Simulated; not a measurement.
# InSiH5O at 2 levels of theory: results, times and hardware

InSiH5O has 8 atoms, and is taken here as neutral and with spin multiplicity 1. A run at the r²SCAN-D4/def2-SVP level (83 basis functions) finished in 2.2 s, on 1 thread of an Intel Xeon Platinum 8259CL (Cascade Lake). Every run below took under ten seconds.

Neighbour distances: In–O 2.04 Å, Si–O 1.60 Å, Si–H 1.47 Å. No bond of normal length joins InSiH3O, H and H, which come within 0.80 Å. Single points, computed with an electronic-structure code. Hardware for each run: 1 thread of an Intel Xeon Platinum 8259CL (Cascade Lake).
- r²SCAN-D4 (def2-SVP, 83 functions; no search from other starts; core potential): 2.2 s; energy −557.74118 hartree, HOMO–LUMO gap 4.64 eV
- HF (STO-3G, 46 functions): 0.85 s; energy −6045.17126 hartree

No cost ratio is given, since the runs differ in settings.

The r²SCAN-D4/def2-SVP run was launched with `dft run input.yaml --threads 1 --pin off --max-ram 2610MiB --events-out events.jsonl --progress --plain --runs-dir runs`.

Times are wall-clock times, each measured once on a shared host, where other jobs can slow it. The program was a development build of December 2026, and later builds may differ in speed. Unless noted, its times include a search for a lower state from other starts. The results hold for the settings shown, and need not be converged.
